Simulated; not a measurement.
What PBE and CCSD(T) cost for InBH3Cl

InBH3Cl has 6 atoms, and is taken here as neutral and with spin multiplicity 1. A run at the CCSD(T)/def2-TZVPP level (165 basis functions) finished in 44 s, on 2 threads of an Arm Neoverse V1.

Neighbour distances: In–B 2.42 Å, Cl–H 1.28 Å, B–H 1.21 Å. No bond of normal length joins InBH2 and HCl, which come within 3.23 Å. Single points, computed with an electronic-structure code. Settings: def2-TZVPP (165 functions); core potential. Each run used 2 threads of an Arm Neoverse V1.

Method     Energy (hartree)  Correlation energy (hartree)  HOMO–LUMO gap (eV)  Wall time  Notes
PBE-D4     −676.71806        –                             –                   2.2 s
r²SCAN-D4  −676.96613        –                             –                   4.4 s
B3LYP-D4   −677.05575        –                             –                   2.3 s
PBE0-D4    −676.76093        –                             2.71                2.6 s
ωB97M-V    −676.85172        –                             –                   10 s
CCSD(T)    −675.74273        −0.63088                      –                   44 s       10 frozen orbitals

At the same numerical settings on the same kind of machine, r²SCAN-D4 took about 2.0 times as long as PBE-D4, ωB97M-V about 4.5 times and CCSD(T) about 20 times.

The CCSD(T) run was launched with:
    dft run in.yaml --threads 2 --pin off --events-out ev --progress --plain --max-ram 4352MiB

Times are wall-clock times, each measured once on a shared host, where other jobs can slow it. The program was a development build of December 2026, and later builds may differ in speed. Unless noted, its times include a search for a lower state from other starts. Results belong to these settings; their convergence is not shown here.
